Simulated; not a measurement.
# The cost of calculations on C2H4ClI

C2H4ClI has 8 atoms, and is taken here with a charge of +1 and with spin multiplicity 2. A run at the B2PLYP/def2-TZVPD level (215 basis functions) took 2.5 min, on 4 threads of an Arm Neoverse V1. Every run below took under five minutes.

Neighbour distances: C–I 2.12 Å, C–Cl 1.82 Å, C–C 1.54 Å, C–H 1.09 Å. Single point, computed with an electronic-structure code. Settings: STO-3G (50 functions); unrestricted. HF took 3.6 s on 1 thread of an Arm Neoverse V2. Result: energy −7382.14753 hartree.

Another geometry was used too. Neighbour distances: C–I 2.14 Å, C–Cl 1.78 Å, C–C 1.49 Å, C–H 1.06 to 1.12 Å. The geometry need not be a minimum. Single point with forces, run with an electronic-structure code. Settings: def2-TZVPD (215 functions); unrestricted; core potential. B2PLYP (11 frozen orbitals) took 2.5 min on 4 threads of an Arm Neoverse V1. Result: energy −835.84035 hartree.

The B2PLYP/def2-TZVPD run was launched with `dft run in.yaml --threads 4 --pin off --events-out ev --progress --plain --max-ram 10444MiB`.

Each time is the wall time of a single run on a shared host, where other jobs can slow it. The times of the program are those of a development build of December 2026. Unless noted, its times include a search for a lower state from other starts. Results belong to these settings; their convergence is not shown here.
